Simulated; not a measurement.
# BCl2F2 at 2 levels of theory: results, times and hardware

BCl2F2 has 5 atoms, and is taken here as neutral and with spin multiplicity 2. A geometry optimisation at the PBE0-D4/def2-SVP level (78 basis functions) needed 1.8 min, on 2 threads of an Intel Xeon Platinum 8488C (Sapphire Rapids). Every run below took under five minutes.

Neighbour distances at the start: B–Cl 1.81 Å, B–F 1.31 Å. No bond of normal length joins BClF2 and Cl, which come within 3.24 Å. Geometry optimisation, computed with an electronic-structure code. Settings: def2-SVP (78 functions); unrestricted. PBE0-D4 took 1.8 min on 2 threads of an Intel Xeon Platinum 8488C (Sapphire Rapids). Result: energy −1144.05583 hartree, dipole 1.22 D.

Neighbour distances at the start: B–Cl 1.82 Å, B–F 1.32 Å. No bond of normal length joins BClF2 and Cl, which come within 3.24 Å. Geometry optimisation, run with an electronic-structure code. Settings: def2-SVP (78 functions); unrestricted. PBE took 42 s on 2 threads of an Arm Neoverse V1. Result: energy −1143.96457 hartree, dipole 0.32 D.

The PBE0-D4 run was launched with `dft run input.yaml --threads 2 --pin off --max-ram 3072MiB --backend cpu --events-out ev --progress --plain --runs-dir out`.

Each time is the wall time of a single run on a shared host, where other jobs can slow it. The program was a development build of December 2026, and later builds may differ in speed. Unless noted, its times include a search for a lower state from other starts. The results hold for the settings shown, and need not be converged.
